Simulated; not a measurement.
Ga2SiH3F: results and run times by method

Ga2SiH3F has 7 atoms, and is taken here as neutral and with spin multiplicity 1. A run at the CCSD(T)/def2-SVP level (111 basis functions) finished in 21 s, on 2 threads of an AMD EPYC 7R43 (Zen 3). Every run below took under a minute.

Neighbour distances: Ga–Ga 2.74 Å, Ga–Si 2.50 Å, Ga–F 1.98 to 2.06 Å, Si–H 1.50 Å. Single points, computed with an electronic-structure code. Hardware for each run: 2 threads of an AMD EPYC 7R43 (Zen 3).

Method   Basis                       Energy (hartree)  Correlation energy (hartree)  HOMO–LUMO gap (eV)  Dipole (D)  Wall time  Notes
PBE0     def2-TZVPD (218 functions)  −4240.21842       –                             3.16                2.19        14 s       also forces
MP2      def2-TZVPP (211 functions)  −4237.50557       −0.79902                      –                   –           13 s       24 frozen orbitals
CCSD(T)  def2-SVP (111 functions)    −4236.70812       −0.72710                      –                   –           21 s       24 frozen orbitals

No ratio to PBE0/def2-TZVPD is drawn for MP2/def2-TZVPP or CCSD(T)/def2-SVP, since the runs differ in settings.

The CCSD(T)/def2-SVP run was launched with:
    dft run input.yaml --threads 2 --pin off --max-ram 4350MiB --events-out events.jsonl --progress --plain --runs-dir runs

Times are wall-clock times, each measured once on a shared host, where other jobs can slow it. The program was a development build of December 2026, and later builds may differ in speed. Unless noted, its times include a search for a lower state from other starts. The results hold for the settings shown, and need not be converged.
